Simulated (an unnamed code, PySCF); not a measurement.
# The cost of calculations on C6H11

C6H11 (SMILES C=C(C)[C+](C)C) has 17 atoms, and is taken here with a charge of +1 and with spin multiplicity 1. A run at the CCSD(T)/def2-SVP level (139 basis functions) finished in 23 s in the unnamed code, on 4 threads of an Arm Neoverse V1.

Neighbour distances: C–C 1.36 to 1.50 Å, C–H 1.08 to 1.10 Å. TDDFT calculations with polarisability, computed with PySCF 2.14.0 (with in-house routines). Settings: density fitting. Hardware for each run: 1 thread of an Arm Neoverse V2.

| Method | Basis | Lowest singlet excitation (eV) | HOMO–LUMO gap (eV) | Notes |
| --- | --- | --- | --- | --- |
| OPBE | pcSseg-0 (76 functions) | 4.12 | 2.98 | 3 singlets |
| PBE0 | def2-SVPD (208 functions) | 4.44 | 4.83 | 6 singlets and 2 triplets |

Another geometry was used too. Neighbour distances: C–C 1.37 to 1.50 Å, C–H 1.09 to 1.11 Å. Single points, computed with the unnamed code. Each run used 4 threads of an Arm Neoverse V1.

| Method | Basis | Energy (hartree) | Correlation energy (hartree) | Wall time | Notes |
| --- | --- | --- | --- | --- | --- |
| MP2 | def2-TZVPP (340 functions) | −234.40705 | −0.98339 | 8.4 s | 6 frozen orbitals |
| CCSD(T) | def2-SVP (139 functions) | −234.08359 | −0.91499 | 23 s | 6 frozen orbitals |

No ratio is drawn from the two times, since the runs differ in settings.

Neighbour distances: C–C 1.36 to 1.50 Å, C–H 1.08 to 1.10 Å. Single point, run with the unnamed code. Settings: def2-SVP (139 functions); no search from other starts. r²SCAN-D4 took 1.8 s on 4 threads of an Arm Neoverse V1. Result: energy −234.63516 hartree.

The CCSD(T)/def2-SVP run was launched with `dft run input.yaml --threads 4 --pin off --max-ram 7830MiB --events-out events.jsonl --progress --plain --runs-dir runs`.

Times are wall-clock times, each measured once on a host shared with other jobs, which makes it rough. The unnamed code was a development build of December 2026, and later builds may differ in speed. Unless noted, its times include a search for a lower state from other starts. Results belong to these settings; their convergence is not shown here.
